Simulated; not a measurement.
# CH6N2Si: results and run times by method

CH6N2Si has 10 atoms, and is taken here with a charge of +1 and with spin multiplicity 2. A run at the ωB97X-V/def2-mTZVP level (97 basis functions) finished in 53 s, on 2 threads of an Arm Neoverse N1. Every run below took under a minute.

Neighbour distances: Si–C 1.90 Å, C–N 1.28 to 1.37 Å, Si–H 1.48 to 1.49 Å, N–H 1.00 to 1.02 Å. Single points, run with an electronic-structure code. Settings: unrestricted. Each one ran with 2 threads of an Arm Neoverse N1.
- PBEsol-D3(BJ) (cc-pVTZ, 208 functions): 28 s; energy −438.95471 hartree
- ωB97X-V (def2-mTZVP, 97 functions; no search from other starts): 53 s; energy −440.29521 hartree

No cost ratio is given, since the runs differ in settings.

The ωB97X-V/def2-mTZVP run was launched with `dft run in.yaml --threads 2 --pin off --events-out ev --progress --plain --max-ram 4352MiB`.

Times are wall-clock times, each measured once on a shared host, where other jobs can slow it. The program was a development build of December 2026, and later builds may differ in speed. Unless noted, its times include a search for a lower state from other starts. The results hold for the settings shown, and need not be converged.
